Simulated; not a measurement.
# What PBE and PBE0 cost for In4As4H14

In4As4H14 has 22 atoms, and is taken here with a charge of −1 and with spin multiplicity 2. A run at the PBE0-D4/def2-TZVP level (476 basis functions) finished in 12 s, on one NVIDIA H100 GPU and 2 threads of an AMD EPYC 7R13 (Zen 3). Every run below took under a minute.

Neighbour distances: In–As 2.68 to 2.80 Å, In–H 1.74 Å, As–H 1.53 Å. Single points, computed with an electronic-structure code. Settings: def2-TZVP (476 functions); unrestricted; no search from other starts; density fitting; core potential. Hardware for each run: one NVIDIA H100 GPU and 2 threads of an AMD EPYC 7R13 (Zen 3).
- PBE-D4 (started from an earlier run): 12 s; energy −9711.23264 hartree
- PBE0-D4: 12 s; energy −9711.49922 hartree

No cost ratio is given, since the runs differ in settings. The highest filled level lies above zero in at least one run, where the extra charge is then held only by the finite basis.

The PBE0-D4 run was launched with `dft run in.yaml --threads 2 --pin off --events-out ev --progress --plain --max-ram 32768MiB --backend cuda --devices 0, --max-vram 18GiB`.

Each time is the wall time of a single run on a host shared with other jobs, which makes it rough. Other jobs may have used the GPU too. The program was a development build of December 2026, and later builds may differ in speed. The results hold for the settings shown, and need not be converged.
